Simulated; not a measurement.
# How long does CCSD(T) take for CH7NOSi2?

CH7NOSi2 (SMILES O[SiH2][SiH]1CN1) has 12 atoms, and is taken here as neutral and with spin multiplicity 1. A run at the CCSD(T)/def2-TZVPP level (275 basis functions) needed 2.1 min, on 4 threads of an Intel Xeon Platinum 8175M (Skylake). Every run below took under five minutes.

Neighbour distances include: Si–Si 2.33 Å, Si–O 1.66 Å, Si–N 1.74 Å, Si–C 1.84 Å. Single points, computed with an electronic-structure code. Hardware for each run: 4 threads of an Intel Xeon Platinum 8175M (Skylake).

| Method | Basis | Energy (hartree) | Correlation energy (hartree) | HOMO–LUMO gap (eV) | Dipole (D) | Wall time | Notes |
| --- | --- | --- | --- | --- | --- | --- | --- |
| BLYP-D4 | def2-TZVPP (275 functions) | −751.33841 | – | 3.92 | – | 2.2 s |  |
| revPBE-D4 | def2-TZVPP (275 functions) | −751.23259 | – | 4.00 | – | 2.2 s |  |
| B97M-V | def2-TZVPP (275 functions) | −751.20131 | – | 4.41 | – | 8.0 s |  |
| r²SCAN-D4 | def2-TZVPP (275 functions) | −751.23772 | – | 4.48 | 2.39 | 4.7 s | also forces |
| CAM-B3LYP-D4 | def2-TZVPP (275 functions) | −751.32661 | – | 8.27 | – | 4.3 s |  |
| HSE06-D4 | def2-TZVPP (275 functions) | −750.92811 | – | 5.22 | – | 4.0 s |  |
| PBE0-D4 | def2-TZVPP (275 functions) | −750.95051 | – | 5.99 | – | 3.6 s |  |
| B2PLYP | def2-TZVPP (275 functions) | −751.00678 | – | – | – | 6.5 s | 13 frozen orbitals |
| MP2 | def2-QZVPP (521 functions) | −750.17163 | −0.92641 | – | – | 28 s | 13 frozen orbitals |
| RPA@PBE | def2-TZVPP (275 functions) | −750.59008 | −1.43710 | – | – | 6.5 s | 13 frozen orbitals |
| CCSD(T) | def2-TZVPP (275 functions) | −750.16272 | −0.94401 | – | – | 2.1 min | 13 frozen orbitals |

At the same numerical settings on the same kind of machine, B2PLYP/def2-TZVPP took about 3.0 times as long as BLYP-D4/def2-TZVPP, RPA@PBE/def2-TZVPP about 3.0 times and CCSD(T)/def2-TZVPP about 58 times. No ratio to BLYP-D4/def2-TZVPP is drawn for r²SCAN-D4/def2-TZVPP or MP2/def2-QZVPP, since the runs differ in settings.

The CCSD(T)/def2-TZVPP run was launched with `dft run in.yaml --threads 4 --pin off --events-out ev --progress --plain --max-ram 10444MiB`.

Times are wall-clock times, each measured once on a host shared with other jobs, which makes it rough. The program was a development build of December 2026, and later builds may differ in speed. Unless noted, its times include a search for a lower state from other starts. The results hold for the settings shown, and need not be converged.
